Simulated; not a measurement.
# Ti2O2: results and run times by method

Ti2O2 has 4 atoms, and is taken here with a charge of −1 and with spin multiplicity 4, which need not be its ground state. A run at the RPA@PBE/def2-TZVPD level (176 basis functions) needed 20 s, on 4 threads of an Arm Neoverse V1, building on an earlier run.

Neighbour distances: Ti–Ti 2.73 Å, Ti–O 1.74 to 1.99 Å. Single points, computed with an electronic-structure code. Settings: unrestricted; no search from other starts. Each one ran with 4 threads of an Arm Neoverse V1.

| Method | Basis | Energy (hartree) | Correlation energy (hartree) | Wall time | Notes |
| --- | --- | --- | --- | --- | --- |
| PBE-D4 | def2-TZVPD (176 functions) | −1848.98221 | – | 15 s | started from an earlier run |
| r²SCAN-D4 | def2-TZVPD (176 functions) | −1849.43839 | – | 42 s | started from an earlier run |
| HF | 6-31G (72 functions) | −1846.52012 | – | 2.2 s |  |
| HSE06-D4 | def2-TZVPD (176 functions) | −1848.96741 | – | 52 s | started from an earlier run |
| PBE0-D4 | def2-TZVPD (176 functions) | −1848.99047 | – | 57 s | started from an earlier run |
| ωB97M-V | def2-TZVPD (176 functions) | −1849.38707 | – | 93 s | started from an earlier run |
| B2PLYP | def2-TZVPD (176 functions) | −1849.10040 | – | 23 s | 12 frozen orbitals; started from an earlier run |
| MP2 | def2-TZVPD (176 functions) | −1847.86398 | −1.09315 | 18 s | 12 frozen orbitals; started from an earlier run |
| RPA@PBE | def2-TZVPD (176 functions) | −1848.37550 | −1.81087 | 20 s | 12 frozen orbitals; started from an earlier run |

No ratio to PBE-D4/def2-TZVPD is drawn for the higher levels, because of a start from an earlier run. The highest filled level lies above zero in at least one run, where the extra charge is then held only by the finite basis. ⟨S²⟩ of the unrestricted determinant reaches 4.73, against 3.75 for a pure spin state.

The RPA@PBE/def2-TZVPD run was launched with `dft run in.yaml --threads 4 --pin off --events-out ev --progress --plain --max-ram 3916MiB`.

Each time is the wall time of a single run on a host shared with other jobs, which makes it rough. The program was a development build of December 2026, and later builds may differ in speed. Results belong to these settings; their convergence is not shown here.
